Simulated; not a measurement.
# How long does r²SCAN take for PbNH4I3?

The system is a periodic cell of composition PbNH4I3. A run at the r²SCAN level (36 atoms, 3×6×2 k mesh) took 2.4 min, on 4 threads of an Arm Neoverse V1. Every run below took under ten minutes.

Starting cell: 36 atoms, space group Pnma, edges of 10.303, 4.741 and 17.288 Å, angles of 90°, 23.46 Å³ per atom. Relaxation of the atoms, computed with an electronic-structure code. Further output: populations and field gradients. Settings: plane waves to 420 eV with PAW; a 3×6×2 k mesh; no spin polarisation. PBE took 8.3 min on 4 threads of an Arm Neoverse V1. Result: gap 2.43 eV.

Cell: 36 atoms, space group Pnma, edges of 10.303, 4.741 and 17.288 Å, angles of 90°, 23.46 Å³ per atom. Single point with forces, stress, populations and field gradients, run with an electronic-structure code. Settings: plane waves to 500 eV with PAW; a 3×6×2 k mesh; no spin polarisation. r²SCAN took 2.4 min on 4 threads of an Arm Neoverse V1. Result: gap 2.81 eV, pressure 0.3 GPa, largest force 0.391 eV/Å.

The r²SCAN run was launched with `dft run input.yaml --threads 4 --pin off --max-ram 8192MiB --backend cpu --events-out ev --progress --plain --runs-dir out`.

Times are wall-clock times, each measured once on a shared host, where other jobs can slow it. The program was a development build of December 2026, and later builds may differ in speed. Gaps are read on the k mesh, which can miss the band edges. Results belong to these settings; their convergence is not shown here.
